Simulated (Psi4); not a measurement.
# What B3LYP and B2PLYP cost for CH4AlN

CH4AlN (SMILES C#[N+][AlH3-]) has 7 atoms, and is taken here as neutral and with spin multiplicity 3, which need not be its ground state. A run at the B2PLYP/def2-SVPD level (96 basis functions) finished in 53 s in Psi4, on 1 thread of an AMD EPYC 9R45 (Zen 5). Every run below took under ten minutes.

Neighbour distances: Al–N 2.00 Å, C–N 1.14 Å, Al–H 1.56 to 1.57 Å, C–H 1.06 Å. Single points, run with Psi4 1.11. Settings: unrestricted.

| Method | Basis | Energy (hartree) | Dipole (D) | Wall time | Hardware | Notes |
| --- | --- | --- | --- | --- | --- | --- |
| B3LYP | 6-31G* (57 functions) | −337.43788 | 1.25 | 38 s | 1 thread, Intel Xeon Platinum 8488C (Sapphire Rapids) | Cartesian functions |
| ωB97M-V | def2-SVPD (96 functions) | −337.20966 | 2.60 | 7.7 min | 1 thread, AMD EPYC 9R45 (Zen 5) |  |
| ωB97X | def2-SVPD (96 functions) | −337.23637 | 2.70 | 1.9 min | 1 thread, AMD EPYC 9R45 (Zen 5) |  |
| B2PLYP | def2-SVPD (96 functions) | −337.06141 | – | 53 s | 1 thread, AMD EPYC 9R45 (Zen 5) | 7 frozen orbitals; density fitting for correlation |

No ratio to B3LYP/6-31G* is drawn for B2PLYP/def2-SVPD, since the runs differ in hardware and settings.

The B2PLYP/def2-SVPD run was launched with `psi4 -i input.in -o input.out -n 1`.

Times are wall-clock times, each measured once on a shared host, where other jobs can slow it. Results belong to these settings; their convergence is not shown here.
